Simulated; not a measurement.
What LDA and CCSD(T) cost for CH6N2

CH6N2 (SMILES NCN) has 9 atoms, and is taken here as neutral and with spin multiplicity 1. A run at the CCSD(T)/def2-TZVPP level (177 basis functions) finished in 33 s, on 2 threads of an Arm Neoverse V1.

Neighbour distances: C–N 1.44 to 1.46 Å, N–H 1.01 Å, C–H 1.09 to 1.10 Å. Single points, run with an electronic-structure code. Each run used 2 threads of an Arm Neoverse V1.

Method        Basis                       Energy (hartree)  Correlation energy (hartree)  HOMO–LUMO gap (eV)  Dipole (D)  Wall time  Notes
LDA           def2-TZVPP (177 functions)  −149.98023        –                             5.53                –           0.95 s
BLYP-D4       def2-TZVPP (177 functions)  −151.22085        –                             5.41                –           1.6 s
B97M-V        def2-TZVPP (177 functions)  −151.25297        –                             6.27                –           7.5 s
r²SCAN-D4     def2-TZVPP (177 functions)  −151.18557        –                             6.67                1.60        3.6 s      also forces
CAM-B3LYP-D4  def2-TZVPP (177 functions)  −151.20677        –                             10.07               –           2.2 s
HSE06-D4      def2-TZVPP (177 functions)  −151.09222        –                             7.10                –           2.1 s
PBE0-D4       def2-TZVPP (177 functions)  −151.10088        –                             7.88                –           1.9 s
B2PLYP        def2-TZVPP (177 functions)  −151.14725        –                             –                   –           3.4 s      3 frozen orbitals
MP2           def2-QZVPP (351 functions)  −150.97356        −0.65440                      –                   –           14 s       3 frozen orbitals
RPA@PBE       def2-TZVPP (177 functions)  −151.27629        −0.99393                      –                   –           3.5 s      3 frozen orbitals
CCSD(T)       def2-TZVPP (177 functions)  −150.97447        −0.66309                      –                   –           33 s       3 frozen orbitals

At the same numerical settings on the same kind of machine, B2PLYP/def2-TZVPP took about 2.1 times as long as BLYP-D4/def2-TZVPP, RPA@PBE/def2-TZVPP about 2.2 times and CCSD(T)/def2-TZVPP about 21 times. No ratio to BLYP-D4/def2-TZVPP is drawn for r²SCAN-D4/def2-TZVPP or MP2/def2-QZVPP, since the runs differ in settings.

The CCSD(T)/def2-TZVPP run was launched with:
    dft run in.yaml --threads 2 --pin off --events-out ev --progress --plain --max-ram 4352MiB

Times are wall-clock times, each measured once on a shared host, where other jobs can slow it. The times of the program are those of a development build of December 2026. Unless noted, its times include a search for a lower state from other starts. Results belong to these settings; their convergence is not shown here.
